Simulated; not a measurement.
# Timings for C2HGeSn: HF and r²SCAN

C2HGeSn (SMILES C#[C][Sn]#[Ge]) has 5 atoms, and is taken here as neutral and with spin multiplicity 2. A run at the r²SCAN-D4/def2-SVP level (91 basis functions) needed 1.7 s, on 2 threads of an Intel Xeon 6975P-C (Granite Rapids). Every run below took under a minute.

Neighbour distances: Sn–Ge 2.37 Å, Sn–C 2.15 Å, C–C 1.21 Å, C–H 1.06 Å. Single points, computed with an electronic-structure code. Settings: unrestricted. Hardware for each run: 2 threads of an Intel Xeon 6975P-C (Granite Rapids).

| Method | Basis | Energy (hartree) | Wall time | Notes |
| --- | --- | --- | --- | --- |
| r²SCAN-D4 | def2-SVP (91 functions) | −2367.69396 | 1.7 s | no search from other starts; core potential |
| HF | STO-3G (56 functions) | −8090.26260 | 13 s |  |

No ratio is drawn from the two times, since the runs differ in settings. ⟨S²⟩ of the unrestricted determinant reaches 1.77, against 0.75 for a pure spin state.

The r²SCAN-D4/def2-SVP run was launched with `dft run input.yaml --threads 2 --pin off --max-ram 4350MiB --events-out events.jsonl --progress --plain --runs-dir runs`.

Each time is the wall time of a single run on a host shared with other jobs, which makes it rough. The times of the program are those of a development build of December 2026. Unless noted, its times include a search for a lower state from other starts. The results hold for the settings shown, and need not be converged.
